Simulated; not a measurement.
# Timings for GaBH4O: PBE, CCSD(T) and more

GaBH4O has 7 atoms, and is taken here with a charge of +1 and with spin multiplicity 2. A run at the CCSD(T)/def2-TZVPP level (166 basis functions) finished in 4.1 min, on 2 threads of an Intel Xeon at 2.5 GHz.

Neighbour distances include: Ga–B 2.10 Å, B–O 1.35 Å, Ga–H 1.58 Å, O–H 0.96 Å. Single points, computed with an electronic-structure code. Settings: unrestricted. Each one ran with 2 threads of an Intel Xeon at 2.5 GHz.

| Method | Basis | Energy (hartree) | Correlation energy (hartree) | Wall time | Notes |
| --- | --- | --- | --- | --- | --- |
| PBE-D4 | def2-TZVPP (166 functions) | −2026.62594 | – | 9.0 s |  |
| r²SCAN-D4 | def2-TZVPP (166 functions) | −2026.97386 | – | 17 s |  |
| B3LYP-D4 | def2-TZVPP (166 functions) | −2027.10333 | – | 12 s |  |
| PBE0-D4 | def2-TZVPP (166 functions) | −2026.66588 | – | 13 s |  |
| ωB97M-V | def2-TZVPP (166 functions) | −2026.88190 | – | 33 s |  |
| B2PLYP | def2-TZVPP (166 functions) | −2026.59200 | – | 36 s | 11 frozen orbitals |
| MP2 | def2-QZVPP (323 functions) | −2025.71599 | −0.81541 | 2.2 min | 11 frozen orbitals |
| CCSD(T) | def2-TZVPP (166 functions) | −2025.44202 | −0.58763 | 4.1 min | 11 frozen orbitals |

No ratio to PBE-D4/def2-TZVPP is drawn for the higher levels, because of different settings or searches for a lower state.

The CCSD(T)/def2-TZVPP run was launched with `dft run in.yaml --threads 2 --pin off --events-out ev --progress --plain --max-ram 4352MiB`.

Times are wall-clock times, each measured once on a shared host, where other jobs can slow it. The times of the program are those of a development build of December 2026. Unless noted, its times include a search for a lower state from other starts. The results hold for the settings shown, and need not be converged.
